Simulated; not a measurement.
GaGe2H3 at 2 levels of theory: results, times and hardware

GaGe2H3 (SMILES [GaH2-]1[Ge+]=[GeH]1) has 6 atoms, and is taken here as neutral and with spin multiplicity 1. A run at the CCSD(T)/def2-TZVP level (162 basis functions) took 54 s, on 2 threads of an Arm Neoverse V2. Every run below took under a minute.

Neighbour distances: Ge–Ge 2.26 Å, Ga–Ge 2.60 to 2.65 Å, Ge–H 1.56 Å, Ga–H 1.58 Å. Single points, run with an electronic-structure code. Each run used 2 threads of an Arm Neoverse V2.

Method   Basis                       Energy (hartree)  Correlation energy (hartree)  HOMO–LUMO gap (eV)  Dipole (D)  Wall time  Notes
PBE0     def2-TZVPD (189 functions)  −6079.85540       –                             4.18                0.74        7.8 s      also forces
CCSD(T)  def2-TZVP (162 functions)   −6076.43285       −0.76007                      –                   –           54 s       27 frozen orbitals

No cost ratio is given, since the runs differ in settings.

The CCSD(T)/def2-TZVP run was launched with:
    dft run input.yaml --threads 2 --pin off --max-ram 4350MiB --events-out events.jsonl --progress --plain --runs-dir runs

Each time is the wall time of a single run on a shared host, where other jobs can slow it. The program was a development build of December 2026, and later builds may differ in speed. Unless noted, its times include a search for a lower state from other starts. Results belong to these settings; their convergence is not shown here.
